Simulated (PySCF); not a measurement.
# The cost of calculations on C3H8O4Si2

C3H8O4Si2 (SMILES CC(=O)OC1O[SiH2]O[SiH2]1) has 17 atoms, and is taken here as neutral and with spin multiplicity 1. An NMR calculation at the PBE0/pcSseg-1 level (207 basis functions) finished in 36 s in PySCF, on 1 thread of an Arm Neoverse V1.

Neighbour distances include: Si–O 1.62 to 1.65 Å, Si–C 1.94 Å, C–O 1.21 to 1.43 Å, C–C 1.50 Å. NMR calculations, computed with PySCF 2.14.0 (with in-house routines). Settings: pcSseg-1 (207 functions); density fitting. Each one ran with 1 thread of an Arm Neoverse V1.

| Method | Mean C shielding (ppm) | Mean H shielding (ppm) | HOMO–LUMO gap (eV) | Wall time | Notes |
| --- | --- | --- | --- | --- | --- |
| LDA | 80.4 | 26.91 | 5.31 | 19 s | continuum solvent, benzene |
| PBE0 | 87.1 | 27.70 | 7.96 | 36 s |  |

No ratio is drawn from the two times, since the runs differ in settings.

Times are wall-clock times, each measured once on a host shared with other jobs, which makes it rough. Results belong to these settings; their convergence is not shown here.
